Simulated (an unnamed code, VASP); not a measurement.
# B4SbAs3 at 4 levels of theory: results, times and hardware

The system is a crystal of composition B4SbAs3. A run at the HSE06 level (8 atoms, 4×4×4 k mesh) needed 4.3 min in the unnamed code, on 4 threads of an AMD EPYC (Zen 3).

Cell: 8 atoms, space group Amm2, edges of 3.470, 6.013 and 6.013 Å, angles of 70.5°, 90° and 90°, 14.78 Å³ per atom. Single points with forces, stress and bands on a path, computed with the unnamed code. Settings: no spin polarisation. Each run used 4 threads of an AMD EPYC (Zen 3).

| Method | Basis | k mesh | Gap (eV) | Pressure (GPa) | Largest force (eV/Å) | Wall time | Notes |
| --- | --- | --- | --- | --- | --- | --- | --- |
| PBE | PAW, 420 eV | 8×4×4 | 0.87 | 1.9 | 0.050 | 15 s | also fields on a grid |
| r²SCAN | PAW, 500 eV | 8×4×4 | 1.01 | 0.0 | 0.009 | 17 s |  |
| HSE06 | PAW, 420 eV | 4×4×4 | 1.48 | −1.2 | 0.033 | 4.3 min |  |
| PBE0 | PAW, 420 eV | 4×4×4 | 2.16 | −1.3 | 0.038 | 4.1 min | also fields on a grid |

No ratio to PBE is drawn for r²SCAN, HSE06 or PBE0, since the runs differ in settings.

Starting cell: 8 atoms, space group Amm2, edges of 3.485, 6.045 and 6.045 Å, angles of 70.5°, 90° and 90°, 15.01 Å³ per atom. Relaxation of cell and atoms, run with VASP 6.6.1. Settings: plane waves to 550 eV with PAW (As, B, Sb); a 6×4×4 k mesh; no spin polarisation; r²SCAN. Result: relaxed volume 14.82 Å³/atom, gap 1.01 eV.

r²SCAN includes a first relaxation with PBE.

The HSE06 run was launched with `dft run input.yaml --threads 4 --pin off --max-ram 6451MiB --backend cpu --events-out ev --progress --plain --runs-dir out`.

Times are wall-clock times, each measured once on a host shared with other jobs, which makes it rough. The unnamed code was a development build of December 2026, and later builds may differ in speed. Gaps are read on the k mesh, which can miss the band edges. The results hold for the settings shown, and need not be converged.
